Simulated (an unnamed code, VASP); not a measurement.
# AlH3O3: results and run times by method

The system is a periodic cell of composition AlH3O3. A run at the r²SCAN level (56 atoms, 4×3×2 k mesh) finished in 4.7 min in the unnamed code, on 1 thread of an Arm Neoverse V2.

Cell: 56 atoms, space group P1, edges of 5.069, 8.848 and 9.714 Å, angles of 87°, 89.3° and 90°, 7.77 Å³ per atom. Single points with forces, stress, populations, fields on a grid and field gradients, run with the unnamed code. Settings: a 4×3×2 k mesh; no spin polarisation. Each run used 1 thread of an Arm Neoverse V2.
- PBE (plane waves to 420 eV with PAW): 2.5 min; gap 4.94 eV, pressure 0.3 GPa, largest force 0.200 eV/Å
- r²SCAN (plane waves to 500 eV with PAW): 4.7 min; gap 5.58 eV, pressure −4.9 GPa, largest force 0.614 eV/Å

No cost ratio is given, since the runs differ in settings.

The cell is the same as above. Single point with forces, stress and field gradients, computed with VASP 6.6.1. Settings: plane waves to 580 eV with PAW (Al, H, O); a 4×3×2 k mesh; no spin polarisation. r²SCAN result: gap 5.55 eV, pressure −5.2 GPa, largest force 0.479 eV/Å.

The r²SCAN (unnamed code) run was launched with `dft run input.yaml --threads 1 --pin off --max-ram 2560MiB --backend cpu --events-out ev --progress --plain --runs-dir out`.

Each time is the wall time of a single run on a shared host, where other jobs can slow it. The unnamed code was a development build of December 2026, and later builds may differ in speed. Gaps are read on the k mesh, which can miss the band edges. The results hold for the settings shown, and need not be converged.
